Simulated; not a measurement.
# How long does r²SCAN take for C3H8AlN?

C3H8AlN (SMILES C#C[CH2][AlH2-][NH3+]) has 13 atoms, and is taken here as neutral and with spin multiplicity 1. A run at the r²SCAN-D4/def2-SVP level (114 basis functions) took 1.7 s, on 2 threads of an Intel Xeon at 2.7 GHz. Every run below took under ten seconds.

Neighbour distances include: Al–N 2.06 Å, Al–C 2.04 Å, C–C 1.20 to 1.44 Å, Al–H 1.56 Å. Single points, run with an electronic-structure code. Each one ran with 2 threads of an Intel Xeon at 2.7 GHz.

| Method | Basis | Energy (hartree) | Wall time | Notes |
| --- | --- | --- | --- | --- |
| r²SCAN-D4 | def2-SVP (114 functions) | −415.93390 | 1.7 s | no search from other starts |
| HF | STO-3G (37 functions) | −409.56802 | 0.41 s |  |

No cost ratio is given, since the runs differ in settings.

The r²SCAN-D4/def2-SVP run was launched with `dft run input.yaml --threads 2 --pin off --max-ram 4350MiB --events-out events.jsonl --progress --plain --runs-dir runs`.

Times are wall-clock times, each measured once on a host shared with other jobs, which makes it rough. The times of the program are those of a development build of December 2026. Unless noted, its times include a search for a lower state from other starts. The results hold for the settings shown, and need not be converged.
